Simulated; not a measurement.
# What HF and r²SCAN cost for CH3FOSi

CH3FOSi (SMILES O=[SiH]CF) has 7 atoms, and is taken here as neutral and with spin multiplicity 1. A run at the r²SCAN-D4/def2-SVP level (75 basis functions) finished in 4.5 s, on 1 thread of an AMD EPYC (Zen 3). Every run below took under ten seconds.

Neighbour distances include: Si–O 1.50 Å, Si–C 1.92 Å, C–F 1.38 Å, Si–H 1.45 Å. Single points, run with an electronic-structure code. Each one ran with 1 thread of an AMD EPYC (Zen 3).

| Method | Basis | Energy (hartree) | Wall time | Notes |
| --- | --- | --- | --- | --- |
| r²SCAN-D4 | def2-SVP (75 functions) | −504.05131 | 4.5 s | no search from other starts |
| HF | STO-3G (27 functions) | −496.54468 | 0.86 s |  |

No ratio is drawn from the two times, since the runs differ in settings.

The r²SCAN-D4/def2-SVP run was launched with `dft run input.yaml --threads 1 --pin off --max-ram 2610MiB --events-out events.jsonl --progress --plain --runs-dir runs`.

Times are wall-clock times, each measured once on a host shared with other jobs, which makes it rough. The times of the program are those of a development build of December 2026. Unless noted, its times include a search for a lower state from other starts. The results hold for the settings shown, and need not be converged.
